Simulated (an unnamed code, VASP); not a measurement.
# What PBE and HSE06 cost for B4As3N

The system is a crystal of composition B4As3N. A run at the HSE06 level (8 atoms, 4×2×4 k mesh) finished in 49 s in the unnamed code, on 4 threads of an Arm Neoverse V2.

Cell: 8 atoms, space group Pmm2, edges of 3.216, 6.435 and 4.481 Å, angles of 90°, 11.59 Å³ per atom. Single points with forces, stress and bands on a path, computed with the unnamed code. Settings: no spin polarisation. Hardware for each run: 4 threads of an Arm Neoverse V2.
- PBE (plane waves to 420 eV with PAW; 8×4×6 mesh): 8.8 s; gap 0.18 eV, pressure 2.2 GPa, largest force 0.237 eV/Å
- r²SCAN (plane waves to 500 eV with PAW; 8×4×6 mesh): 11 s; gap 0.35 eV, pressure 0.0 GPa, largest force 0.002 eV/Å
- HSE06 (plane waves to 420 eV with PAW; 4×2×4 mesh; also fields on a grid): 49 s; gap 0.92 eV, pressure −1.5 GPa, largest force 0.214 eV/Å
- PBE0 (plane waves to 420 eV with PAW; 4×2×4 mesh; also fields on a grid): 49 s; gap 1.63 eV, pressure −1.6 GPa, largest force 0.207 eV/Å

No ratio to PBE is drawn for r²SCAN, HSE06 or PBE0, since the runs differ in settings.

Starting cell: 8 atoms, space group Pmm2, edges of 3.228, 6.464 and 4.502 Å, angles of 90°, 11.74 Å³ per atom. Relaxation of cell and atoms, computed with VASP 6.6.1. Settings: plane waves to 600 eV with PAW (As, B, N); an 8×4×6 k mesh; no spin polarisation; r²SCAN. Result: relaxed volume 11.62 Å³/atom, gap 0.35 eV.

The HSE06 run was launched with `dft run input.yaml --threads 4 --pin off --max-ram 6451MiB --backend cpu --events-out ev --progress --plain --runs-dir out`.

Each time is the wall time of a single run on a host shared with other jobs, which makes it rough. The times of the unnamed code are those of a development build of December 2026. Gaps are read on the k mesh, which can miss the band edges. Results belong to these settings; their convergence is not shown here.
